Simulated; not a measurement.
# Timings for InSiH3O: PBE, CCSD(T) and more

InSiH3O has 6 atoms, and is taken here as neutral and with spin multiplicity 1. A run at the CCSD(T)/def2-SVP level (73 basis functions) took 4.2 s, on 1 thread of an Arm Neoverse V2. Every run below took under a minute.

Neighbour distances: In–O 2.03 Å, Si–O 1.64 Å, Si–H 1.50 Å. Single points, computed with an electronic-structure code. Settings: def2-SVP (73 functions); core potential. Each one ran with 1 thread of an Arm Neoverse V2.

| Method | Energy (hartree) | Correlation energy (hartree) | Wall time | Notes |
| --- | --- | --- | --- | --- |
| PBE | −556.34000 | – | 1.6 s |  |
| r²SCAN | −556.57843 | – | 3.9 s |  |
| HF | −554.68176 | – | 0.76 s |  |
| B3LYP | −556.66908 | – | 2.3 s |  |
| CAM-B3LYP | −556.53364 | – | 2.5 s |  |
| ωB97M-V | −556.47003 | – | 11 s |  |
| B2PLYP | −556.10796 | – | 3.3 s | 10 frozen orbitals |
| MP2 | −555.03490 | −0.35314 | 0.92 s | 10 frozen orbitals |
| RPA@PBE | −555.24706 | −0.60977 | 3.6 s | 10 frozen orbitals |
| CCSD(T) | −555.07790 | −0.39614 | 4.2 s | 10 frozen orbitals |

On like hardware and at like settings, ωB97M-V took about 6.8 times as long as PBE, B2PLYP about 2.1 times and RPA@PBE about 2.3 times. No ratio to PBE is drawn for MP2 or CCSD(T), because of different settings or a very short run. MP2 gives 89 % of the correlation energy of CCSD(T).

The CCSD(T) run was launched with `dft run job.yaml --threads 1 --pin off --max-ram 3480MiB --events-out events.jsonl --progress --plain --runs-dir runs`.

Times are wall-clock times, each measured once on a shared host, where other jobs can slow it. The times of the program are those of a development build of December 2026. Unless noted, its times include a search for a lower state from other starts. Results belong to these settings; their convergence is not shown here.
